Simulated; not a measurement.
# BNH3OF: results and run times by method

BNH3OF has 7 atoms, and is taken here with a charge of −1 and with spin multiplicity 2. A run at the MP2/def2-TZVP level (142 basis functions) took 5.1 s, on 1 thread of an Arm Neoverse V2.

Neighbour distances include: B–F 1.38 Å, B–O 1.35 Å, B–N 1.43 Å, O–H 1.08 Å. Single points, run with an electronic-structure code. Settings: def2-TZVP (142 functions); unrestricted. Each run used 1 thread of an Arm Neoverse V2.
- PBE: 5.1 s; energy −256.40548 hartree
- HF: 2.9 s; energy −255.35589 hartree
- B3LYP: 6.0 s; energy −256.69181 hartree
- MP2 (4 frozen orbitals): 5.1 s; energy −256.17288 hartree, correlation energy −0.81699 hartree

No ratio to PBE is drawn for B3LYP or MP2, because of searches for a lower state.

The MP2 run was launched with `dft run molecule.yaml --threads 1 --pin off --max-ram 3480MiB --events-out events.jsonl --progress --plain --runs-dir runs`.

Times are wall-clock times, each measured once on a host shared with other jobs, which makes it rough. The times of the program are those of a development build of December 2026. Unless noted, its times include a search for a lower state from other starts. Results belong to these settings; their convergence is not shown here.
